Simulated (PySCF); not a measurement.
# What ωB97X-D and PBE0 cost for C2H9GeNOSi

C2H9GeNOSi (SMILES CN=C[SiH2][O][GeH3]) has 15 atoms, and is taken here as neutral and with spin multiplicity 1. An NMR calculation at the PBE0/pcSseg-1 level (178 basis functions) took 13 s in PySCF, on 1 thread of an AMD EPYC 9R45 (Zen 5). Every run below took under a minute.

Neighbour distances include: Ge–O 1.78 Å, Si–O 1.66 Å, Si–C 1.91 Å, C–N 1.27 to 1.43 Å. TDDFT calculation with polarisability, computed with PySCF 2.14.0 (with in-house routines). Settings: def2-SVPD (217 functions); density fitting; continuum solvent, cyclohexane. ωB97X-D (6 singlets) took 23 s on 1 thread of an AMD EPYC 9R45 (Zen 5). Result: lowest singlet excitation 4.13 eV, HOMO–LUMO gap 9.60 eV.

The geometry is the same as above. NMR calculation, computed with PySCF 2.14.0 (with in-house routines). Settings: pcSseg-1 (178 functions); density fitting; continuum solvent, water. PBE0 took 13 s on 1 thread of an AMD EPYC 9R45 (Zen 5). Result: mean C shielding 65.1 ppm, mean H shielding 26.12 ppm, HOMO–LUMO gap 6.07 eV.

Times are wall-clock times, each measured once on a shared host, where other jobs can slow it. The results hold for the settings shown, and need not be converged.
